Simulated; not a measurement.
# How long does r²SCAN take for SrGa2Te4?

The system is a crystal of composition SrGa2Te4. A relaxation of cell and atoms at the r²SCAN+rVV10 level (7 atoms, 6×6×6 k mesh) needed 3.0 min, on 4 threads of an Arm Neoverse V1. Every run below took under five minutes.

Starting cell: 7 atoms, space group I-42m, edges of 8.590 Å, angles of 139.6°, 139.6° and 58.5°, 37.75 Å³ per atom. Relaxation of cell and atoms, run with an electronic-structure code. Further output: fields on a grid. Settings: plane waves to 500 eV with PAW; a 6×6×6 k mesh; no spin polarisation. r²SCAN+rVV10 took 3.0 min on 4 threads of an Arm Neoverse V1. Result: relaxed volume 38.16 Å³/atom, gap 0.66 eV.

Starting cell: 7 atoms, space group P1, edges of 8.562, 8.601 and 8.486 Å, angles of 140°, 140.3° and 57°, 36.37 Å³ per atom. Relaxation of cell and atoms, computed with an electronic-structure code. Settings: plane waves to 420 eV with PAW; a 4×4×4 k mesh; no spin polarisation. PBEsol took 3.3 min on 4 threads of an Arm Neoverse V1. Result: relaxed volume 34.81 Å³/atom, gap 0.37 eV.

The r²SCAN+rVV10 run was launched with `dft run input.yaml --threads 4 --pin off --max-ram 4608MiB --backend cpu --events-out ev --progress --plain --runs-dir out`.

Times are wall-clock times, each measured once on a shared host, where other jobs can slow it. The times of the program are those of a development build of December 2026. Gaps are read on the k mesh, which can miss the band edges. The results hold for the settings shown, and need not be converged.
